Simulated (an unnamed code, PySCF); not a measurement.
# The cost of calculations on C7H8O

C7H8O (SMILES COc1ccccc1) has 16 atoms, and is taken here as neutral and with spin multiplicity 1. A run at the CCSD(T)/def2-TZVPP level (360 basis functions) needed 17 s in the unnamed code, on one NVIDIA H100 GPU and 2 threads of an AMD EPYC 7R13 (Zen 3).

Neighbour distances: C–O 1.35 to 1.41 Å, C–C 1.38 to 1.39 Å, C–H 1.08 to 1.10 Å. Single points, run with the unnamed code. Hardware for each run: one NVIDIA H100 GPU and 2 threads of an AMD EPYC 7R13 (Zen 3).

| Method | Basis | Energy (hartree) | Correlation energy (hartree) | HOMO–LUMO gap (eV) | Dipole (D) | Wall time | Notes |
| --- | --- | --- | --- | --- | --- | --- | --- |
| LDA | def2-TZVPP (360 functions) | −343.85537 | – | 4.25 | – | 7.5 s |  |
| revPBE-D4 | def2-TZVPP (360 functions) | −346.84935 | – | 4.32 | – | 9.0 s |  |
| B97M-V | def2-TZVPP (360 functions) | −346.89671 | – | 4.73 | – | 9.5 s |  |
| r²SCAN-D4 | def2-TZVPP (360 functions) | −346.70851 | – | 4.65 | 1.30 | 11 s | also forces |
| HSE06-D4 | def2-TZVPP (360 functions) | −346.48552 | – | 5.47 | – | 8.5 s |  |
| PBE0-D4 | def2-TZVPP (360 functions) | −346.50544 | – | 6.24 | – | 12 s |  |
| ωB97X-V | def2-TZVPP (360 functions) | −346.79753 | – | 10.45 | – | 14 s |  |
| B2PLYP | def2-TZVPP (360 functions) | −346.60852 | – | – | – | 18 s | 8 frozen orbitals |
| MP2 | def2-QZVPP (696 functions) | −346.17100 | −1.44188 | – | – | 17 s | 8 frozen orbitals |
| RPA@PBE | def2-TZVPP (360 functions) | −346.78532 | −2.14606 | – | – | 8.0 s | 8 frozen orbitals |
| CCSD(T) | def2-TZVPP (360 functions) | −346.16752 | −1.45334 | – | – | 17 s | 8 frozen orbitals |

No ratio to LDA/def2-TZVPP is drawn for the higher levels, because of different settings or a GPU on a shared host.

Neighbour distances: C–O 1.35 to 1.41 Å, C–C 1.38 to 1.39 Å, C–H 1.08 to 1.10 Å. NMR calculations, computed with PySCF 2.14.0 (with in-house routines). Settings: pcSseg-2 (400 functions); density fitting. Hardware for each run: 2 threads of an Intel Xeon at 2.5 GHz.

| Method | Mean C shielding (ppm) | Mean H shielding (ppm) | HOMO–LUMO gap (eV) |
| --- | --- | --- | --- |
| KT3 | 67.8 | 25.78 | 4.39 |
| ωB97X-D | 59.4 | 25.61 | 9.70 |

The CCSD(T)/def2-TZVPP run was launched with `dft run in.yaml --threads 2 --pin off --events-out ev --progress --plain --max-ram 32768MiB --backend cuda --devices 0, --max-vram 18GiB`.

Times are wall-clock times, each measured once on a host shared with other jobs, which makes it rough. Other jobs may have used the GPU too. The times of the unnamed code are those of a development build of December 2026. Unless noted, its times include a search for a lower state from other starts. Results belong to these settings; their convergence is not shown here.
